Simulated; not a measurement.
# Timings for MgAlNH3OF: HF and r²SCAN

MgAlNH3OF has 8 atoms, and is taken here as neutral and with spin multiplicity 1. A run at the r²SCAN-D4/def2-SVP level (93 basis functions) took 5.1 s, on 1 thread of an Intel Xeon at 2.5 GHz (Skylake/Cascade Lake). Every run below took under ten seconds.

Neighbour distances include: Mg–Al 2.68 Å, Al–F 1.67 Å, Al–O 1.84 Å, Al–N 1.84 Å. Single points, computed with an electronic-structure code. Each run used 1 thread of an Intel Xeon at 2.5 GHz (Skylake/Cascade Lake).
- r²SCAN-D4 (def2-SVP, 93 functions; no search from other starts): 5.1 s; energy −673.79963 hartree
- HF (STO-3G, 36 functions): 0.51 s; energy −663.58660 hartree

No cost ratio is given, since the runs differ in settings.

The r²SCAN-D4/def2-SVP run was launched with `dft run input.yaml --threads 1 --pin off --max-ram 2610MiB --events-out events.jsonl --progress --plain --runs-dir runs`.

Each time is the wall time of a single run on a host shared with other jobs, which makes it rough. The program was a development build of December 2026, and later builds may differ in speed. Unless noted, its times include a search for a lower state from other starts. Results belong to these settings; their convergence is not shown here.
